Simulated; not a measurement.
# The cost of calculations on C5H9ClO2

C5H9ClO2 (SMILES CCC(OC)C(=O)Cl) has 17 atoms, and is taken here as neutral and with spin multiplicity 1. A run at the r²SCAN-D4/def2-SVP level (161 basis functions) needed 2.5 s, on 4 threads of an Arm Neoverse V1. Every run below took under ten seconds.

Neighbour distances: C–Cl 1.76 Å, C–O 1.19 to 1.41 Å, C–C 1.52 to 1.54 Å, C–H 1.09 to 1.10 Å. Single points, computed with an electronic-structure code. Each run used 4 threads of an Arm Neoverse V1.

| Method | Basis | Energy (hartree) | Wall time | Notes |
| --- | --- | --- | --- | --- |
| r²SCAN-D4 | def2-SVP (161 functions) | −805.96839 | 2.5 s | no search from other starts |
| HF | STO-3G (53 functions) | −794.52891 | 0.26 s |  |

No cost ratio is given, since the runs differ in settings.

The r²SCAN-D4/def2-SVP run was launched with `dft run input.yaml --threads 4 --pin off --max-ram 7830MiB --events-out events.jsonl --progress --plain --runs-dir runs`.

Each time is the wall time of a single run on a host shared with other jobs, which makes it rough. The program was a development build of December 2026, and later builds may differ in speed. Unless noted, its times include a search for a lower state from other starts. The results hold for the settings shown, and need not be converged.
